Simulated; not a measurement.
C2H9GaO4Si at 10 levels of theory: results, times and hardware

C2H9GaO4Si has 17 atoms, and is taken here as neutral and with spin multiplicity 1. A run at the CCSD(T)/def2-TZVPP level needed 12 s, on one NVIDIA H100 GPU and 2 threads of an AMD EPYC 7R13 (Zen 3). Every run below took under a minute.

Neighbour distances include: Ga–Si 2.74 Å, Ga–O 1.89 to 2.24 Å, Ga–C 1.96 Å, Si–O 1.61 to 1.72 Å. Single points, computed with an electronic-structure code. Settings: def2-TZVPP.

Method     Energy (hartree)  Dipole (D)  Wall time  Hardware                                              Notes
LDA        −2590.23980       1.32        3.7 s      8 threads, Intel Xeon Platinum 8259CL (Cascade Lake)  also forces
PBE-D4     −2596.46369       1.30        5.1 s      8 threads, Intel Xeon Platinum 8259CL (Cascade Lake)  also forces
B97M-V     −2596.79559       1.31        13 s       8 threads, Intel Xeon Platinum 8259CL (Cascade Lake)  also forces
r²SCAN-D4  −2597.10802       1.33        7.4 s      8 threads, Intel Xeon Platinum 8259CL (Cascade Lake)  also forces
B3LYP-D4   −2597.42706       1.31        11 s       8 threads, Intel Xeon Platinum 8259CL (Cascade Lake)  also forces
PBE0-D4    −2596.54513       1.31        11 s       8 threads, Intel Xeon Platinum 8259CL (Cascade Lake)  also forces
ωB97M-V    −2597.07978       1.33        18 s       8 threads, Intel Xeon Platinum 8259CL (Cascade Lake)  also forces
PBE-QIDH   −2596.07373       –           12 s       8 threads, Intel Xeon Platinum 8259CL (Cascade Lake)
MP2        −2594.73378       –           11 s       8 threads, Intel Xeon Platinum 8259CL (Cascade Lake)
CCSD(T)    −2594.66284       –           12 s       1 × NVIDIA H100 + 2 threads, AMD EPYC 7R13 (Zen 3)

With matching settings and hardware, r²SCAN-D4 took about 1.5 times as long as PBE-D4, and ωB97M-V about 3.6 times. No ratio to PBE-D4 is drawn for PBE-QIDH, MP2 or CCSD(T), since the runs differ in hardware or settings.

The MP2 run was launched with:
    dft run input.yaml --threads 8 --pin off --max-ram 18432MiB --backend cpu --events-out ev --progress --plain --runs-dir out

Times are wall-clock times, each measured once on a host shared with other jobs, which makes it rough. Other jobs may have used the GPU too. The times of the program are those of a development build of December 2026. Unless noted, its times include a search for a lower state from other starts. Results belong to these settings; their convergence is not shown here.
